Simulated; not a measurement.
# C3H5F3OSi: results and run times by method

C3H5F3OSi (SMILES C=C(OC)[Si](F)(F)F) has 13 atoms, and is taken here as neutral and with spin multiplicity 1. A run at the CCSD(T)/def2-SVP level (141 basis functions) needed 45 s, on 4 threads of an Arm Neoverse V1. Every run below took under a minute.

Neighbour distances include: Si–F 1.60 Å, Si–C 1.85 Å, C–O 1.36 to 1.42 Å, C–C 1.35 Å. Single points, run with an electronic-structure code. Each one ran with 4 threads of an Arm Neoverse V1.
- MP2 (def2-TZVPP, 329 functions; 12 frozen orbitals): 10 s; energy −780.62625 hartree, correlation energy −1.58546 hartree
- CCSD(T) (def2-SVP, 141 functions; 12 frozen orbitals): 45 s; energy −779.61645 hartree, correlation energy −1.30351 hartree

No ratio is drawn from the two times, since the runs differ in settings.

Another geometry was used too. Neighbour distances include: Si–F 1.58 to 1.59 Å, Si–C 1.87 Å, C–O 1.37 to 1.41 Å, C–C 1.33 Å. Single point, run with an electronic-structure code. Settings: def2-SVP (141 functions); no search from other starts. r²SCAN-D4 took 2.2 s on 4 threads of an Arm Neoverse V1. Result: energy −781.00530 hartree.

The CCSD(T)/def2-SVP run was launched with `dft run input.yaml --threads 4 --pin off --max-ram 7830MiB --events-out events.jsonl --progress --plain --runs-dir runs`.

Times are wall-clock times, each measured once on a host shared with other jobs, which makes it rough. The program was a development build of December 2026, and later builds may differ in speed. Unless noted, its times include a search for a lower state from other starts. The results hold for the settings shown, and need not be converged.
